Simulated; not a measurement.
What PBE and PBE0 cost for W4S7

W4S7 has 11 atoms, and is taken here with a charge of +1 and with spin multiplicity 2. A run at the PBE0-D4/def2-SVP level (254 basis functions) took 34 s, on 4 threads of an AMD EPYC 7B13 (Zen 3).

Neighbour distances: W–W 2.54 to 2.99 Å, W–S 2.18 to 2.49 Å. Single points, computed with an electronic-structure code. Settings: def2-SVP (254 functions); unrestricted; no search from other starts; core potential. Each run used 4 threads of an AMD EPYC 7B13 (Zen 3).

Method     Energy (hartree)  Wall time  Notes
PBE-D4     −3054.23762       17 s       started from an earlier run
r²SCAN-D4  −3055.16474       44 s       started from an earlier run
PBE0-D4    −3054.17275       34 s

No ratio to PBE-D4 is drawn for r²SCAN-D4 or PBE0-D4, because of different settings or a start from an earlier run.

The PBE0-D4 run was launched with:
    dft run in.yaml --threads 4 --pin off --events-out ev --progress --plain --max-ram 6963MiB

Times are wall-clock times, each measured once on a host shared with other jobs, which makes it rough. The times of the program are those of a development build of December 2026. Results belong to these settings; their convergence is not shown here.
